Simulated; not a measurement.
# How long does r²SCAN take for ScTaN2?

The system is a crystal of composition ScTaN2. A run at the r²SCAN level (8 atoms, 10×10×10 k mesh) needed 46 s, on 1 thread of an Arm Neoverse V2.

Cell: 8 atoms, space group I4_1/amd, edges of 5.437 Å, angles of 132°, 132° and 70.3°, 10.88 Å³ per atom. Single points with forces and stress, computed with an electronic-structure code. Settings: a 10×10×10 k mesh; no spin polarisation. Hardware for each run: 1 thread of an Arm Neoverse V2.

| Method | Basis | Gap (eV) | Pressure (GPa) | Largest force (eV/Å) | Wall time | Notes |
| --- | --- | --- | --- | --- | --- | --- |
| PBE | PAW, 420 eV | none | 0.0 | 0.006 | 2.4 min | also bands on a path, DOS, Bader charges, populations and fields on a grid |
| r²SCAN | PAW, 500 eV | none | −3.2 | 0.009 | 46 s |  |

No ratio is drawn from the two times, since the runs differ in settings.

The r²SCAN run was launched with `dft run input.yaml --threads 1 --pin off --max-ram 2560MiB --backend cpu --events-out ev --progress --plain --runs-dir out`.

Times are wall-clock times, each measured once on a shared host, where other jobs can slow it. The times of the program are those of a development build of December 2026. The results hold for the settings shown, and need not be converged.
